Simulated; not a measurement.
# CH6FNOSi: results and run times by method

CH6FNOSi (SMILES C[NH2+][SiH-](=O)F) has 11 atoms, and is taken here as neutral and with spin multiplicity 1. A run at the r²SCAN-D4/def2-SVP level (104 basis functions) needed 5.7 s, on 2 threads of an AMD EPYC (Zen 3). Every run below took under ten seconds.

Neighbour distances include: Si–F 1.62 Å, Si–O 1.51 Å, Si–N 1.97 Å, C–N 1.46 Å. Single points, run with an electronic-structure code. Hardware for each run: 2 threads of an AMD EPYC (Zen 3).

| Method | Basis | Energy (hartree) | Wall time | Notes |
| --- | --- | --- | --- | --- |
| r²SCAN-D4 | def2-SVP (104 functions) | −560.65450 | 5.7 s | no search from other starts |
| HF | STO-3G (35 functions) | −552.04939 | 1.1 s |  |

No cost ratio is given, since the runs differ in settings.

The r²SCAN-D4/def2-SVP run was launched with `dft run input.yaml --threads 2 --pin off --max-ram 4350MiB --events-out events.jsonl --progress --plain --runs-dir runs`.

Each time is the wall time of a single run on a host shared with other jobs, which makes it rough. The program was a development build of December 2026, and later builds may differ in speed. Unless noted, its times include a search for a lower state from other starts. Results belong to these settings; their convergence is not shown here.
